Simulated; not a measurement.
# ZnS2 at 3 levels of theory: results, times and hardware

The system is a crystal of composition ZnS2. A relaxation of cell and atoms at the r²SCAN level (12 atoms, 6×6×6 k mesh) finished in 79 s, on 1 thread of an Intel Xeon 6975P-C (Granite Rapids). Every run below took under five minutes.

Starting cell: 12 atoms, space group Pa-3, edges of 5.945 Å, angles of 90°, 17.51 Å³ per atom. Relaxations of cell and atoms, run with an electronic-structure code. Settings: a 6×6×6 k mesh; no spin polarisation.

| Method | Basis | Relaxed volume (Å³/atom) | Gap (eV) | Wall time | Hardware |
| --- | --- | --- | --- | --- | --- |
| PBE | PAW, 420 eV | 17.99 | 1.45 | 47 s | 1 thread, Intel Xeon 6975P-C (Granite Rapids) |
| PBEsol | PAW, 520 eV | 17.01 | 1.42 | 31 s | 4 threads, Arm Neoverse V1 |
| r²SCAN | PAW, 500 eV | 17.55 | 1.93 | 79 s | 1 thread, Intel Xeon 6975P-C (Granite Rapids) |

No ratio to PBE is drawn for r²SCAN, since the runs differ in settings.

The r²SCAN run was launched with `dft run input.yaml --threads 1 --pin off --max-ram 2560MiB --backend cpu --events-out ev --progress --plain --runs-dir out`.

Each time is the wall time of a single run on a host shared with other jobs, which makes it rough. The times of the program are those of a development build of December 2026. Gaps are read on the k mesh, which can miss the band edges. The results hold for the settings shown, and need not be converged.
